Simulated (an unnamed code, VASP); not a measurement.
Timings for Ca2Ge: PBE, G₀W₀@PBE and more

The system is a crystal of composition Ca2Ge. A run at the G₀W₀@PBE level (3 atoms, 4×4×4 k mesh) finished in 20 min in the unnamed code, on 2 threads of an Arm Neoverse N1.

Cell: 3 atoms, space group Fm-3m, edges of 5.071 Å, angles of 60°, 30.73 Å³ per atom. Single points, computed with the unnamed code. Settings: no spin polarisation.

Method       Basis        k mesh  Gap (eV)  Pressure (GPa)  Wall time  Hardware                    Notes
PBE          PAW, 420 eV  4×4×4   0.56      0.5             1.1 s      4 threads, Arm Neoverse N1  also forces, stress and fields on a grid
r²SCAN       PAW, 500 eV  6×6×6   0.82      0.0             6.8 s      2 threads, Arm Neoverse N1  also forces, stress and bands on a path
HF           PAW, 420 eV  4×4×4   5.47      4.8             1.8 min    2 threads, Arm Neoverse N1  also forces, stress, bands on a path and fields on a grid
HSE06        PAW, 420 eV  4×4×4   1.04      0.5             17 s       4 threads, Arm Neoverse N1  also forces, stress and fields on a grid
PBE0         PAW, 420 eV  4×4×4   1.67      0.4             92 s       2 threads, Arm Neoverse N1  also forces, stress and bands on a path
G₀W₀@LDA     PAW, 420 eV  4×4×4   1.00      –               1.9 min    2 threads, Arm Neoverse V1  346 empty bands; screening to 140 eV; contour deformation
G₀W₀@PBE     PAW, 420 eV  4×4×4   1.04      –               20 min     2 threads, Arm Neoverse N1  683 empty bands; screening to 220 eV; contour deformation
G₀W₀@r²SCAN  PAW, 500 eV  4×4×4   1.17      –               2.0 min    2 threads, Arm Neoverse V1  346 empty bands; screening to 140 eV; contour deformation

At the same numerical settings on the same kind of machine, HSE06 took about 16 times as long as PBE. No ratio to PBE is drawn for the other higher levels, since the runs differ in hardware and settings. The gap is 0.48 eV wider with HSE06 than with PBE. The 1.00 eV of G₀W₀@LDA is a quasiparticle gap; its starting point has 0.53 eV.

The starting cell is the same as above. Relaxation of cell and atoms, computed with VASP 6.6.1. Settings: plane waves to 500 eV with PAW (Ca_sv, Ge_d); a 4×4×4 k mesh; no spin polarisation. HSE06 result: relaxed volume 31.17 Å³/atom, gap 1.04 eV.

HSE06 includes a first relaxation with PBE.

Starting cell: 3 atoms, space group Fm-3m, edges of 5.094 Å, angles of 60°, 31.16 Å³ per atom. Relaxations of cell and atoms, computed with the unnamed code. Settings: a 6×6×6 k mesh; no spin polarisation. Hardware for each run: 2 threads of an Arm Neoverse V1.

Method  Basis        Relaxed volume (Å³/atom)  Gap (eV)  Wall time
LDA     PAW, 420 eV  28.76                     0.45      3.1 s
r²SCAN  PAW, 500 eV  30.73                     0.82      8.1 s

No ratio is drawn from the two times, since the runs differ in settings.

The G₀W₀@PBE run was launched with:
    dft run input.yaml --threads 2 --pin off --max-ram 2211MiB --backend cpu --events-out ev --progress --plain --runs-dir out

Times are wall-clock times, each measured once on a host shared with other jobs, which makes it rough. The times of the unnamed code are those of a development build of December 2026. Gaps are read on the k mesh, which can miss the band edges. The results hold for the settings shown, and need not be converged.
